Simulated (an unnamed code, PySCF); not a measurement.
# How long does PBE0 take for C2H11NSi2?

C2H11NSi2 has 16 atoms, and is taken here as neutral and with spin multiplicity 1. An NMR calculation at the PBE0/pcSseg-1 level (154 basis functions) needed 14 s in PySCF, on 1 thread of an Arm Neoverse V1.

Neighbour distances at the start include: Si–Si 2.22 Å, Si–N 1.82 Å, C–N 1.47 Å, Si–H 1.46 Å. Geometry optimisations, computed with the unnamed code. Each run used 1 thread of an Arm Neoverse V1.
- r²SCAN-D4 (STO-3G, 44 functions): energy −708.09345 hartree, dipole 0.84 D
- PBE0-D4 (6-31G, 75 functions): energy −716.02053 hartree, dipole 0.90 D

Another geometry was used too. Neighbour distances include: Si–Si 2.36 Å, Si–N 1.74 Å, C–N 1.44 Å, Si–H 1.50 Å. NMR calculations, computed with PySCF 2.14.0 (with in-house routines). Settings: density fitting. Hardware for each run: 1 thread of an Arm Neoverse V1.
- KT2 (pcSseg-2, 348 functions): 76 s; mean C shielding 139.2 ppm, mean H shielding 27.84 ppm, HOMO–LUMO gap 4.09 eV
- PBE0 (pcSseg-1, 154 functions; continuum solvent, chloroform): 14 s; mean C shielding 144.4 ppm, mean H shielding 28.10 ppm, HOMO–LUMO gap 6.29 eV

No cost ratio is given, since the runs differ in settings.

The PBE0-D4/6-31G run was launched with `dft run input.yaml --threads 1 --pin off --max-ram 2048MiB --backend cpu --events-out ev --progress --plain --runs-dir out`.

Times are wall-clock times, each measured once on a host shared with other jobs, which makes it rough. The unnamed code was a development build of December 2026. Results belong to these settings; their convergence is not shown here.
